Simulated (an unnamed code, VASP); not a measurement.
# LiMnO2: PBE and r²SCAN

The system is a crystal of composition LiMnO2. A relaxation of cell and atoms at the r²SCAN level (4 atoms, 6×6×4 k mesh) needed 54 s in the unnamed code, on 2 threads of an Arm Neoverse V2.

Starting cell: 4 atoms, space group P3m1, edges of 3.173, 3.173 and 5.241 Å, angles of 90°, 90° and 120°, 11.42 Å³ per atom. Relaxation of cell and atoms, run with the unnamed code. Further output: populations. Settings: plane waves to 500 eV with PAW; a 6×6×4 k mesh; spin-polarised. r²SCAN took 54 s on 2 threads of an Arm Neoverse V2. Result: relaxed volume 9.85 Å³/atom, no gap, net moment 4.00 μB.

Another cell: 4 atoms, space group P3m1, edges of 2.873, 2.873 and 5.143 Å, angles of 90°, 90° and 120°, 9.19 Å³ per atom. Single point with forces, stress and populations, computed with VASP 6.6.1. Settings: plane waves to 750 eV with PAW (Li_sv, Mn_pv, O); an 11×11×5 k mesh; spin-polarised; PBE. Result: no gap, pressure −1.7 GPa, largest force 0.064 eV/Å, net moment 2.00 μB.

The r²SCAN run was launched with `dft run input.yaml --threads 2 --pin off --max-ram 5120MiB --backend cpu --events-out ev --progress --plain --runs-dir out`.

Times are wall-clock times, each measured once on a host shared with other jobs, which makes it rough. The unnamed code was a development build of December 2026, and later builds may differ in speed. With spin, its times can include a search for a lower state. Some runs may not have reached the lowest state. The results hold for the settings shown, and need not be converged.
